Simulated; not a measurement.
# What PBE and PBE0 cost for Hf2Si

Hf2Si has 3 atoms, and is taken here with a charge of +1 and with spin multiplicity 2. A run at the PBE0-D4/def2-TZVP level (117 basis functions) needed 27 s, on 2 threads of an Arm Neoverse V2.

Neighbour distances: Hf–Hf 2.58 Å, Hf–Si 2.48 Å. Single points, computed with an electronic-structure code. Settings: def2-TZVP (117 functions); unrestricted; core potential. Each one ran with 2 threads of an Arm Neoverse V2.

| Method | Energy (hartree) | Wall time | Notes |
| --- | --- | --- | --- |
| PBE-D4 | −385.04538 | 4.4 s | no search from other starts; started from an earlier run |
| r²SCAN-D4 | −385.13722 | 26 s | no search from other starts; started from an earlier run |
| PBE0-D4 | −384.98077 | 27 s |  |

No ratio to PBE-D4 is drawn for r²SCAN-D4 or PBE0-D4, because of different settings or a start from an earlier run. ⟨S²⟩ of the unrestricted determinant reaches 0.98, against 0.75 for a pure spin state.

The PBE0-D4 run was launched with `dft run in.yaml --threads 2 --pin off --events-out ev --progress --plain --max-ram 4352MiB`.

Times are wall-clock times, each measured once on a shared host, where other jobs can slow it. The program was a development build of December 2026, and later builds may differ in speed. Unless noted, its times include a search for a lower state from other starts. Results belong to these settings; their convergence is not shown here.
